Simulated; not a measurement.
What PBE and CCSD(T) cost for K4

K4 has 4 atoms, and is taken here with a charge of −1 and with spin multiplicity 2. A run at the CCSD(T)/def2-TZVPPD level (144 basis functions) finished in 1.9 min, on 4 threads of an Arm Neoverse V2, building on an earlier run. Every run below took under five minutes.

Neighbour distances: K–K 4.57 to 4.68 Å. Single points, run with an electronic-structure code. Settings: unrestricted; no search from other starts; started from an earlier run. Hardware for each run: 4 threads of an Arm Neoverse V2.

Method   Basis                        Energy (hartree)  Correlation energy (hartree)  Wall time  Notes
PBE      def2-TZVPD (144 functions)   −2398.84162       –                             20 s       also forces
r²SCAN   def2-TZVPD (144 functions)   −2399.55657       –                             46 s
B3LYP    def2-TZVPD (144 functions)   −2399.76263       –                             10 s
PBE0     def2-TZVPD (144 functions)   −2399.02906       –                             13 s
ωB97X-V  def2-TZVPD (144 functions)   −2399.34946       –                             42 s
CCSD(T)  def2-TZVPPD (144 functions)  −2397.37256       −0.73710                      1.9 min    20 frozen orbitals

No ratio to PBE/def2-TZVPD is drawn for the higher levels, since the runs differ in settings. The highest filled level lies above zero in at least one run, where the extra charge is then held only by the finite basis. ⟨S²⟩ of the unrestricted determinant reaches 2.16, against 0.75 for a pure spin state. The T1 diagnostic reaches 0.050, so coupled cluster is less dependable here than usual.

The CCSD(T)/def2-TZVPPD run was launched with:
    dft run in.yaml --threads 4 --pin off --events-out ev --progress --plain --max-ram 3916MiB

Each time is the wall time of a single run on a host shared with other jobs, which makes it rough. The times of the program are those of a development build of December 2026. Results belong to these settings; their convergence is not shown here.
